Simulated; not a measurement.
# The cost of calculations on BNHOF

BNHOF (SMILES FB1NO1) has 5 atoms, and is taken here as neutral and with spin multiplicity 3, which need not be its ground state. A run at the PBE0/def2-TZVPD level (163 basis functions) finished in 3.6 s, on 2 threads of an Arm Neoverse V1. Every run below took under ten seconds.

Neighbour distances include: N–O 1.60 Å, B–F 1.30 Å, B–O 1.32 Å, B–N 1.42 Å. Single point, run with an electronic-structure code. Settings: def2-TZVPD (163 functions); unrestricted. PBE0 took 3.6 s on 2 threads of an Arm Neoverse V1. Result: energy −254.98620 hartree.

Another geometry was used too. Neighbour distances include: N–O 1.51 Å, B–F 1.30 Å, B–O 1.32 Å, B–N 1.40 Å. Single point, computed with an electronic-structure code. Settings: def2-SVP (61 functions); unrestricted; no search from other starts. r²SCAN-D4 took 1.4 s on 2 threads of an Arm Neoverse V1. Result: energy −254.79677 hartree.

The PBE0/def2-TZVPD run was launched with `dft run input.yaml --threads 2 --pin off --max-ram 4350MiB --events-out events.jsonl --progress --plain --runs-dir runs`.

Each time is the wall time of a single run on a host shared with other jobs, which makes it rough. The times of the program are those of a development build of December 2026. Unless noted, its times include a search for a lower state from other starts. Results belong to these settings; their convergence is not shown here.
